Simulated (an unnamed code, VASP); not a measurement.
# Timings for Ba2NF: r²SCAN

The system is a crystal of composition Ba2NF. A relaxation of cell and atoms at the r²SCAN+rVV10 level (4 atoms, 6×6×4 k mesh) finished in 56 min in VASP, with 1 MPI rank on an AMD EPYC (Zen 5).

Starting cell: 4 atoms, space group P-4m2, edges of 4.175, 4.175 and 6.164 Å, angles of 90°, 26.86 Å³ per atom. Relaxation of cell and atoms, computed with VASP 6.6.1. Settings: plane waves to 660 eV with PAW (Ba_sv, F, N); a 6×6×4 k mesh; no spin polarisation. r²SCAN+rVV10 took 56 min with 1 MPI rank on an AMD EPYC (Zen 5). Result: relaxed volume 28.05 Å³/atom, gap 0.04 eV.

The time of r²SCAN+rVV10 includes a first relaxation with PBE, which took 4.7 min.

Starting cell: 16 atoms, space group P1, edges of 8.301, 8.304 and 6.121 Å, angles of 89.6°, 89.5° and 89.7°, 26.37 Å³ per atom. Relaxation of cell and atoms, computed with the unnamed code. Settings: plane waves to 420 eV with PAW; a 2×2×4 k mesh; no spin polarisation; PBEsol. Result: relaxed volume 21.53 Å³/atom, gap 1.53 eV.

Each step of the r²SCAN+rVV10 run was launched with `mpirun -np 1 vasp_std > vasp.out`.

Each time is the wall time of a single run on a shared host, where other jobs can slow it. Gaps are read on the k mesh, which can miss the band edges. The results hold for the settings shown, and need not be converged.
